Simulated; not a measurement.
What PBE and CCSD(T) cost for C2H4OSSi

C2H4OSSi (SMILES OC1=C[SiH]1S) has 9 atoms, and is taken here as neutral and with spin multiplicity 1. A run at the CCSD(T)/def2-TZVPP level (233 basis functions) finished in 86 s, on 4 threads of an Arm Neoverse V1.

Neighbour distances include: Si–S 2.13 Å, Si–C 1.79 to 1.80 Å, C–O 1.33 Å, C–C 1.35 Å. Single points, computed with an electronic-structure code. Each run used 4 threads of an Arm Neoverse V1.

Method     Basis                       Energy (hartree)  Correlation energy (hartree)  HOMO–LUMO gap (eV)  Dipole (D)  Wall time  Notes
PBE-D4     def2-TZVPP (233 functions)  −841.08863        –                             5.21                2.44        2.3 s      also forces
r²SCAN-D4  def2-TZVPP (233 functions)  −841.44459        –                             5.74                2.50        4.4 s      also forces
PBE0-D4    def2-TZVPP (233 functions)  −841.15112        –                             7.34                –           2.7 s
ωB97M-V    def2-TZVPP (233 functions)  −841.48199        –                             11.20               2.36        10 s       also forces
ωB97X-V    def2-TZVPP (233 functions)  −841.42023        –                             11.68               –           7.0 s
B2PLYP     def2-TZVPP (233 functions)  −841.21019        –                             –                   –           4.5 s      13 frozen orbitals
MP2        def2-QZVPP (431 functions)  −840.36782        −0.90322                      –                   –           16 s       13 frozen orbitals
CCSD(T)    def2-TZVPP (233 functions)  −840.35479        −0.91712                      –                   –           86 s       13 frozen orbitals

With matching settings and hardware, r²SCAN-D4/def2-TZVPP took about 2.0 times as long as PBE-D4/def2-TZVPP, and ωB97M-V/def2-TZVPP about 4.4 times. No ratio to PBE-D4/def2-TZVPP is drawn for the other higher levels, since the runs differ in settings.

The CCSD(T)/def2-TZVPP run was launched with:
    dft run in.yaml --threads 4 --pin off --events-out ev --progress --plain --max-ram 10444MiB

Times are wall-clock times, each measured once on a shared host, where other jobs can slow it. The program was a development build of December 2026, and later builds may differ in speed. Unless noted, its times include a search for a lower state from other starts. The results hold for the settings shown, and need not be converged.
